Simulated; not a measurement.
CH4OSi at 10 levels of theory: results, times and hardware

CH4OSi (SMILES [C-]#[O+].[SiH4]) has 7 atoms, and is taken here as neutral and with spin multiplicity 1. A run at the CCSD(T)/def2-TZVPPD level (193 basis functions) finished in 32 s, on 2 threads of an Arm Neoverse V2. Every run below took under a minute.

Neighbour distances: C–O 1.12 Å, Si–H 1.48 to 1.49 Å. No bond of normal length joins CO and SiH4, which come within 3.34 Å. Single points, computed with an electronic-structure code. Each run used 2 threads of an Arm Neoverse V2.

Method     Basis                        Energy (hartree)  Correlation energy (hartree)  Wall time  Notes
PBE-D4     def2-TZVPPD (193 functions)  −404.95922        –                             1.5 s
revPBE-D4  def2-TZVPPD (193 functions)  −405.16355        –                             1.6 s
B97M-V     def2-TZVPPD (193 functions)  −405.15214        –                             5.5 s
r²SCAN-D4  def2-TZVPPD (193 functions)  −405.15431        –                             2.8 s
B3LYP-D4   def2-TZVPPD (193 functions)  −405.28397        –                             3.0 s
HSE06-D4   def2-TZVPPD (193 functions)  −404.97772        –                             2.5 s
ωB97M-V    def2-TZVPPD (193 functions)  −405.18639        –                             7.0 s
B2PLYP     def2-TZVPPD (193 functions)  −405.04981        –                             3.9 s      7 frozen orbitals
MP2        def2-QZVPPD (337 functions)  −404.59207        −0.53354                      10 s       7 frozen orbitals
CCSD(T)    def2-TZVPPD (193 functions)  −404.59769        −0.55316                      32 s       7 frozen orbitals

At the same numerical settings on the same kind of machine, ωB97M-V/def2-TZVPPD took about 4.8 times as long as PBE-D4/def2-TZVPPD, B2PLYP/def2-TZVPPD about 2.7 times and CCSD(T)/def2-TZVPPD about 22 times. No ratio to PBE-D4/def2-TZVPPD is drawn for MP2/def2-QZVPPD, since the runs differ in settings.

The CCSD(T)/def2-TZVPPD run was launched with:
    dft run in.yaml --threads 2 --pin off --events-out ev --progress --plain --max-ram 5222MiB

Times are wall-clock times, each measured once on a shared host, where other jobs can slow it. The program was a development build of December 2026, and later builds may differ in speed. Unless noted, its times include a search for a lower state from other starts. The results hold for the settings shown, and need not be converged.
